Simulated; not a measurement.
# How long does CCSD(T) take for AlN2?

AlN2 has 3 atoms, and is taken here as neutral and with spin multiplicity 6, which need not be its ground state. A run at the CCSD(T)/def2-QZVPP level (184 basis functions) took 2.2 min, on 4 threads of an Intel Xeon 6975P-C (Granite Rapids). Every run below took under five minutes.

Neighbour distances: Al–N 1.79 Å, N–N 1.14 Å. Single points, run with an electronic-structure code. Settings: unrestricted.

| Method | Basis | Energy (hartree) | Correlation energy (hartree) | Wall time | Hardware | Notes |
| --- | --- | --- | --- | --- | --- | --- |
| PBE | cc-pVDZ (46 functions) | −351.28748 | – | 15 s | 1 thread, Arm Neoverse N1 |  |
| r²SCAN | cc-pVDZ (46 functions) | −351.47511 | – | 27 s | 1 thread, Arm Neoverse N1 |  |
| HF | cc-pVDZ (46 functions) | −350.53419 | – | 2.7 s | 1 thread, Arm Neoverse N1 |  |
| B3LYP | cc-pVDZ (46 functions) | −351.55764 | – | 12 s | 1 thread, Arm Neoverse N1 |  |
| PBE0 | cc-pVDZ (46 functions) | −351.31484 | – | 7.0 s | 1 thread, Arm Neoverse N1 |  |
| ωB97M-V | cc-pVDZ (46 functions) | −351.48447 | – | 47 s | 1 thread, Arm Neoverse N1 |  |
| B2PLYP | cc-pVDZ (46 functions) | −351.31909 | – | 7.5 s | 1 thread, Arm Neoverse N1 | 7 frozen orbitals |
| RPA@PBE | cc-pVDZ (46 functions) | −350.96457 | −0.47885 | 21 s | 1 thread, Arm Neoverse N1 | 7 frozen orbitals |
| CCSD(T) | cc-pVDZ (46 functions) | −350.81989 | −0.28570 | 17 s | 1 thread, Arm Neoverse N1 | 7 frozen orbitals |
| CCSD(T) | cc-pVTZ (94 functions) | −350.93884 | −0.35905 | 24 s | 1 × NVIDIA H100 + 2 threads, AMD EPYC 7R13 (Zen 3) | 7 frozen orbitals; also forces |
| CCSD(T) | def2-QZVPP (184 functions) | −350.97624 | −0.38237 | 2.2 min | 4 threads, Intel Xeon 6975P-C (Granite Rapids) | 7 frozen orbitals |

No ratio to PBE/cc-pVDZ is drawn for the higher levels, because of different hardware or settings or searches for a lower state.

The CCSD(T)/def2-QZVPP run was launched with `dft run in.yaml --threads 4 --pin off --events-out ev --progress --plain --max-ram 9574MiB`.

Each time is the wall time of a single run on a host shared with other jobs, which makes it rough. Other jobs may have used the GPU too. The times of the program are those of a development build of December 2026. Unless noted, its times include a search for a lower state from other starts. The results hold for the settings shown, and need not be converged.
